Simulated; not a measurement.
The cost of calculations on Ba2V3Tl5O12

The system is a periodic cell of composition Ba2V3Tl5O12. A run at the r²SCAN level (22 atoms, 4×4×4 k mesh) finished in 2.4 min, on 3 threads of an Arm Neoverse V2. Every run below took under five minutes.

Cell: 22 atoms, space group C2, edges of 9.311, 9.311 and 6.079 Å, angles of 103.3°, 103.3° and 91.6°, 22.60 Å³ per atom. Single points with forces and stress, run with an electronic-structure code. Settings: no spin polarisation.

Method  Basis        k mesh  Gap (eV)  Pressure (GPa)  Largest force (eV/Å)  Wall time  Hardware
PBE     PAW, 420 eV  2×2×4   2.91      0.0             0.005                 14 s       5 threads, Arm Neoverse V2
r²SCAN  PAW, 500 eV  4×4×4   3.24      −2.1            0.450                 2.4 min    3 threads, Arm Neoverse V2

No cost ratio is given, since the runs differ in hardware and settings.

The r²SCAN run was launched with:
    dft run input.yaml --threads 3 --pin off --max-ram 10752MiB --backend cpu --events-out ev --progress --plain --runs-dir out

Each time is the wall time of a single run on a shared host, where other jobs can slow it. The program was a development build of December 2026, and later builds may differ in speed. Gaps are read on the k mesh, which can miss the band edges. Results belong to these settings; their convergence is not shown here.
